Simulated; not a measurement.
# W23BiSe47 at 3 levels of theory: results, times and hardware

The system is a supercell of composition W23BiSe47. A run at the HSE06 level (71 atoms, 1×1×1 shifted k mesh) finished in 2.1 min, on one NVIDIA H100 GPU and 4 threads of an AMD EPYC 7R13 (Zen 3), building on an earlier run. Every run below took under five minutes.

Cell: 71 atoms, edges of 11.258, 11.258 and 12.826 Å, angles of 90°, 90° and 120°, 19.83 Å³ per atom. Single points with forces, run with an electronic-structure code. Settings: spin-polarised; total moment held. Hardware for each run: one NVIDIA H100 GPU and 4 threads of an AMD EPYC 7R13 (Zen 3).
- PBE (plane waves to 420 eV with PAW (an earlier set); 2×2×2 shifted mesh; started from an earlier run; also populations, field gradients and analysis of states): 41 s; gap 0.08 eV, largest force 0.236 eV/Å, net moment 1.00 μB
- r²SCAN (plane waves to 500 eV with PAW (an earlier set); 2×2×2 shifted mesh): 22 s; gap 0.25 eV, largest force 0.523 eV/Å, net moment 1.00 μB
- HSE06 (plane waves to 420 eV with PAW (an earlier set); 1×1×1 shifted mesh; started from an earlier run; also populations, field gradients and analysis of states): 2.1 min; largest force 0.594 eV/Å

No ratio to PBE is drawn for r²SCAN or HSE06, since the runs differ in settings. At one k point in this cell, the results of HSE06 may be off.

Times are wall-clock times, each measured once on a host shared with other jobs, which makes it rough. Other jobs may have used the GPU too. The times of the program are those of a development build of December 2026. With spin, its times can include a search for a lower state. Gaps lie between the cell's highest filled and lowest empty level on the k mesh. The results hold for the settings shown, and need not be converged.
